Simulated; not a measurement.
What PBE and PBE0 cost for C8H21AlSe

C8H21AlSe has 31 atoms, and is taken here as neutral and with spin multiplicity 3, which need not be its ground state. A run at the PBE0-D4/def2-SVP level (267 basis functions) finished in 90 s, on 4 threads of an AMD EPYC. Every run below took under five minutes.

Neighbour distances include: Al–Se 2.64 Å, C–Se 1.96 Å, Al–C 2.00 to 2.01 Å, C–C 1.54 Å. Single points, run with an electronic-structure code. Settings: def2-SVP (267 functions); unrestricted; no search from other starts. Each run used 4 threads of an AMD EPYC.

Method     Energy (hartree)  Wall time  Notes
PBE-D4     −2959.77977       37 s       started from an earlier run
r²SCAN-D4  −2960.47858       77 s       started from an earlier run
PBE0-D4    −2959.93904       90 s

No ratio to PBE-D4 is drawn for r²SCAN-D4 or PBE0-D4, because of different settings or a start from an earlier run.

The PBE0-D4 run was launched with:
    dft run in.yaml --threads 4 --pin off --events-out ev --progress --plain --max-ram 6963MiB

Each time is the wall time of a single run on a host shared with other jobs, which makes it rough. The program was a development build of December 2026, and later builds may differ in speed. Results belong to these settings; their convergence is not shown here.
